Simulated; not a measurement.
# How long does CCSD(T) take for CH8Si3?

CH8Si3 (SMILES C1[SiH2][SiH2][SiH2]1) has 12 atoms, and is taken here as neutral and with spin multiplicity 1. A run at the CCSD(T)/def2-TZVPP level (269 basis functions) took 92 s, on 4 threads of an Arm Neoverse V2. Every run below took under five minutes.

Neighbour distances: Si–Si 2.35 Å, Si–C 1.90 Å, Si–H 1.49 Å, C–H 1.09 to 1.10 Å. Single points, computed with an electronic-structure code. Hardware for each run: 4 threads of an Arm Neoverse V2.

| Method | Basis | Energy (hartree) | Correlation energy (hartree) | HOMO–LUMO gap (eV) | Dipole (D) | Wall time | Notes |
| --- | --- | --- | --- | --- | --- | --- | --- |
| LDA | def2-TZVPP (269 functions) | −907.52464 | – | 4.86 | – | 1.2 s |  |
| BLYP-D4 | def2-TZVPP (269 functions) | −911.40111 | – | 4.98 | – | 2.0 s |  |
| B97M-V | def2-TZVPP (269 functions) | −911.21210 | – | 5.24 | – | 8.0 s |  |
| r²SCAN-D4 | def2-TZVPP (269 functions) | −911.32391 | – | 5.34 | 0.64 | 4.5 s | also forces |
| HSE06-D4 | def2-TZVPP (269 functions) | −910.99687 | – | 5.98 | – | 3.1 s |  |
| LC-ωPBE | def2-TZVPP (269 functions) | −911.13095 | – | 11.40 | – | 2.5 s |  |
| PBE0-D4 | def2-TZVPP (269 functions) | −911.02052 | – | 6.75 | – | 2.8 s |  |
| B2PLYP | def2-TZVPP (269 functions) | −911.01531 | – | – | – | 4.8 s | 16 frozen orbitals |
| MP2 | def2-QZVPP (507 functions) | −909.96637 | −0.58430 | – | – | 18 s | 16 frozen orbitals |
| RPA@PBE | def2-TZVPP (269 functions) | −910.32555 | −1.03154 | – | – | 4.4 s | 16 frozen orbitals |
| CCSD(T) | def2-TZVPP (269 functions) | −909.99106 | −0.63720 | – | – | 92 s | 16 frozen orbitals |

With matching settings and hardware, B2PLYP/def2-TZVPP took about 3.8 times as long as LDA/def2-TZVPP, RPA@PBE/def2-TZVPP about 3.5 times and CCSD(T)/def2-TZVPP about 74 times. No ratio to LDA/def2-TZVPP is drawn for r²SCAN-D4/def2-TZVPP or MP2/def2-QZVPP, since the runs differ in settings.

Neighbour distances at the start: Si–Si 2.37 Å, Si–C 1.92 Å, Si–H 1.50 to 1.51 Å, C–H 1.11 Å. Geometry optimisations, run with an electronic-structure code.

| Method | Basis | Energy (hartree) | Dipole (D) | Wall time | Hardware |
| --- | --- | --- | --- | --- | --- |
| r²SCAN-D4 | def2-SVP (108 functions) | −910.97601 | 0.61 | 84 s | 1 thread, Arm Neoverse V1 |
| PBE0-D4 | def2-TZVP (190 functions) | −911.01873 | 0.60 | 27 s | 4 threads, Arm Neoverse V2 |

No ratio is drawn from the two times, since the runs differ in hardware and settings.

The CCSD(T)/def2-TZVPP run was launched with `dft run in.yaml --threads 4 --pin off --events-out ev --progress --plain --max-ram 10444MiB`.

Times are wall-clock times, each measured once on a host shared with other jobs, which makes it rough. The program was a development build of December 2026, and later builds may differ in speed. Unless noted, its times include a search for a lower state from other starts. The results hold for the settings shown, and need not be converged.
